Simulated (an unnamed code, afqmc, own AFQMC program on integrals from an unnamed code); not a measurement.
# Timings for WNCl: PBE, CCSD(T) and more

WNCl has 3 atoms, and is taken here as neutral and with spin multiplicity 5, which need not be its ground state. A run at the CCSD(T)/def2-QZVPP level (208 basis functions) finished in 25 s in the unnamed code, on one NVIDIA H100 GPU and 1 thread of an AMD EPYC 7R13 (Zen 3).

Neighbour distances: W–Cl 2.29 Å, W–N 1.75 Å. Single points, run with the unnamed code. Settings: unrestricted; core potential.

| Method | Basis | Energy (hartree) | Correlation energy (hartree) | Wall time | Hardware | Notes |
| --- | --- | --- | --- | --- | --- | --- |
| PBE | def2-SVP (64 functions) | −581.55559 | – | 8.5 s | 1 thread, AMD EPYC 7R13 (Zen 3) |  |
| B97M-V | def2-SVP (64 functions) | −581.62131 | – | 37 s | 1 thread, AMD EPYC 7R13 (Zen 3) |  |
| r²SCAN | def2-SVP (64 functions) | −581.74709 | – | 6.5 s | 1 thread, AMD EPYC 7R13 (Zen 3) |  |
| HF | def2-SVP (64 functions) | −580.10719 | – | 4.9 s | 1 thread, AMD EPYC 7R13 (Zen 3) |  |
| B3LYP | def2-SVP (64 functions) | −581.79200 | – | 4.1 s | 1 thread, AMD EPYC 7R13 (Zen 3) |  |
| PBE0 | def2-SVP (64 functions) | −581.53426 | – | 4.1 s | 1 thread, AMD EPYC 7R13 (Zen 3) |  |
| ωB97M-V | def2-SVP (64 functions) | −581.61738 | – | 19 s | 1 thread, AMD EPYC 7R13 (Zen 3) |  |
| B2PLYP | def2-SVP (64 functions) | −581.35536 | – | 7.5 s | 1 thread, AMD EPYC 7R13 (Zen 3) | 10 frozen orbitals |
| RPA@PBE | def2-SVP (64 functions) | −580.70588 | −0.66047 | 11 s | 1 thread, AMD EPYC 7R13 (Zen 3) | 10 frozen orbitals |
| CCSD(T) | def2-TZVPP (129 functions) | −580.91295 | −0.55774 | 11 s | 1 × NVIDIA H100 + 1 thread, AMD EPYC 7R13 (Zen 3) | 10 frozen orbitals |
| CCSD(T) | def2-QZVPP (208 functions) | −580.96845 | −0.59641 | 25 s | 1 × NVIDIA H100 + 1 thread, AMD EPYC 7R13 (Zen 3) | 10 frozen orbitals |
| CCSDT(Q) | def2-SVP (64 functions) | −580.54302 | −0.43582 | 36 s | 1 × NVIDIA H100 + 2 threads, AMD EPYC 7R13 (Zen 3) | 10 frozen orbitals |

No ratio to PBE/def2-SVP is drawn for the higher levels, because of different hardware or settings or searches for a lower state. ⟨S²⟩ of the unrestricted determinant reaches 6.22, against 6.00 for a pure spin state. The T1 diagnostic reaches 0.054, so coupled cluster is less dependable here than usual.

The geometry is the same as above. Single point, run with afqmc (an in-house AFQMC program). Settings: def2-SVP (64 functions); unrestricted; 18 correlated electrons; integrals made beforehand. AFQMC/CISD (phaseless, with the CISD trial state; statistical error 0.32 millihartree) on one NVIDIA H100 GPU and 2 threads of an AMD EPYC 7R13 (Zen 3). Result: energy −580.54010 hartree.

The CCSD(T)/def2-QZVPP run was launched with `dft run in.yaml --threads 1 --pin off --events-out ev --progress --plain --max-ram 16896MiB --backend cuda --devices 0, --max-vram 18GiB`.

Times are wall-clock times, each measured once on a shared host, where other jobs can slow it. Other jobs may have used the GPU too. The unnamed code was a development build of December 2026, and later builds may differ in speed. Unless noted, its times include a search for a lower state from other starts. The results hold for the settings shown, and need not be converged.
